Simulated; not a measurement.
# The cost of calculations on Be32S31

The system is a supercell of composition Be32S31 with a charge of +2 per cell. A run at the HSE06 level (63 atoms, 1×1×1 shifted k mesh) needed 8.3 s, on one NVIDIA GB200 GPU and 8 threads of an Arm Neoverse V2. Every run below took under ten seconds.

Cell: 63 atoms, edges of 9.676 Å, angles of 90°, 14.38 Å³ per atom. Single point with forces, populations and analysis of states, run with an electronic-structure code. Settings: plane waves to 420 eV with PAW; a 1×1×1 shifted k mesh; no spin polarisation; symmetry off. HSE06 took 8.3 s on one NVIDIA GB200 GPU and 8 threads of an Arm Neoverse V2. Result: largest force 0.077 eV/Å.

At one k point in this cell, the results of HSE06 may be off.

Starting cell: 63 atoms, edges of 9.676 Å, angles of 90°, 14.38 Å³ per atom. Its atoms' positions may differ from those above. Relaxation of the atoms, computed with an electronic-structure code. Further output: populations. Settings: plane waves to 420 eV with PAW; a 1×1×1 shifted k mesh; no spin polarisation; symmetry off. PBEsol took 3.1 s on one NVIDIA GB200 GPU and 8 threads of an Arm Neoverse V2. Result: gap 2.83 eV.

The HSE06 run was launched with `dft run in.yaml --threads 8 --pin off --max-ram 118750MiB --runs-dir r --events-out ev --progress --plain --backend cuda --devices 0, --max-vram 170GiB`.

Times are wall-clock times, each measured once on a shared host, where other jobs can slow it. Other jobs may have used the GPU too. The program was a development build of December 2026, and later builds may differ in speed. Gaps lie between the cell's highest filled and lowest empty level on the k mesh. Results belong to these settings; their convergence is not shown here.
